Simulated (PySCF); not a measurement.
# The cost of calculations on C3H3P2

C3H3P2 (SMILES c1c[p-]cp1) has 8 atoms, and is taken here with a charge of −1 and with spin multiplicity 1. An NMR calculation at the PBE0/pcSseg-1 level (114 basis functions) took 8.0 s in PySCF, on 1 thread of an Arm Neoverse V1. Every run below took under a minute.

Neighbour distances: C–P 1.69 to 1.76 Å, C–C 1.34 Å, C–H 1.06 to 1.19 Å. TDDFT calculation with polarisability, run with PySCF 2.14.0 (with in-house routines). Settings: def2-SVPD (132 functions); density fitting. ωB97X-D (5 singlets and 2 triplets) took 11 s on 1 thread of an Arm Neoverse V1. Result: lowest singlet excitation 4.65 eV, HOMO–LUMO gap 8.52 eV.

The geometry is the same as above. NMR calculation with field gradients, run with PySCF 2.14.0 (with in-house routines). Settings: pcSseg-1 (114 functions); density fitting. PBE0 took 8.0 s on 1 thread of an Arm Neoverse V1. Result: mean C shielding 37.9 ppm, mean H shielding 23.31 ppm, HOMO–LUMO gap 5.29 eV.

Times are wall-clock times, each measured once on a shared host, where other jobs can slow it. Results belong to these settings; their convergence is not shown here.
